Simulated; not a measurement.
# CHAlBBrCl at 4 levels of theory: results, times and hardware

CHAlBBrCl (SMILES Cl[B][CH][Al][Br]) has 6 atoms, and is taken here as neutral and with spin multiplicity 2. A run at the CCSD(T)/def2-SVP level (101 basis functions) needed 31 s, on 2 threads of an Intel Xeon at 2.7 GHz. Every run below took under a minute.

Neighbour distances include: Al–Br 2.31 Å, B–Cl 1.69 Å, Al–C 1.93 Å, B–C 1.38 Å. Single points, run with an electronic-structure code. Settings: unrestricted. Hardware for each run: 2 threads of an Intel Xeon at 2.7 GHz.

| Method | Basis | Energy (hartree) | Correlation energy (hartree) | Dipole (D) | Wall time | Notes |
| --- | --- | --- | --- | --- | --- | --- |
| PBE0 | def2-TZVPD (229 functions) | −3339.78289 | – | 1.74 | 19 s | also forces |
| MP2 | def2-TZVPP (208 functions) | −3337.82404 | −0.75876 | – | 11 s | 21 frozen orbitals |
| CCSD(T) | def2-SVP (101 functions) | −3337.09588 | −0.65785 | – | 31 s | 21 frozen orbitals |

No ratio to PBE0/def2-TZVPD is drawn for MP2/def2-TZVPP or CCSD(T)/def2-SVP, since the runs differ in settings.

Another geometry was used too. Neighbour distances include: Al–Br 2.30 Å, B–Cl 1.64 Å, Al–C 1.98 Å, B–C 1.39 Å. Single point, computed with an electronic-structure code. Settings: def2-SVP (101 functions); unrestricted; no search from other starts. r²SCAN-D4 took 2.9 s on 2 threads of an Intel Xeon at 2.7 GHz. Result: energy −3339.70008 hartree.

The CCSD(T)/def2-SVP run was launched with `dft run input.yaml --threads 2 --pin off --max-ram 4350MiB --events-out events.jsonl --progress --plain --runs-dir runs`.

Each time is the wall time of a single run on a host shared with other jobs, which makes it rough. The program was a development build of December 2026, and later builds may differ in speed. Unless noted, its times include a search for a lower state from other starts. Results belong to these settings; their convergence is not shown here.
